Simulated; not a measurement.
# How long does PBE0 take for GaICl2?

GaICl2 has 4 atoms, and is taken here as neutral and with spin multiplicity 3, which need not be its ground state. A run at the PBE0-D4/def2-TZVP level (172 basis functions) needed 10 s, on 4 threads of an Arm Neoverse V1. Every run below took under a minute.

Neighbour distances: Ga–I 2.45 Å, Ga–Cl 2.13 Å. Single points, computed with an electronic-structure code. Settings: def2-TZVP (172 functions); unrestricted; no search from other starts; core potential. Each one ran with 4 threads of an Arm Neoverse V1.
- PBE-D4 (started from an earlier run): 4.1 s; energy −3142.33133 hartree
- r²SCAN-D4 (started from an earlier run): 24 s; energy −3143.04562 hartree
- PBE0-D4: 10 s; energy −3142.45676 hartree

No ratio to PBE-D4 is drawn for r²SCAN-D4 or PBE0-D4, because of different settings or a start from an earlier run.

The PBE0-D4 run was launched with `dft run in.yaml --threads 4 --pin off --events-out ev --progress --plain --max-ram 3916MiB`.

Each time is the wall time of a single run on a shared host, where other jobs can slow it. The times of the program are those of a development build of December 2026. The results hold for the settings shown, and need not be converged.
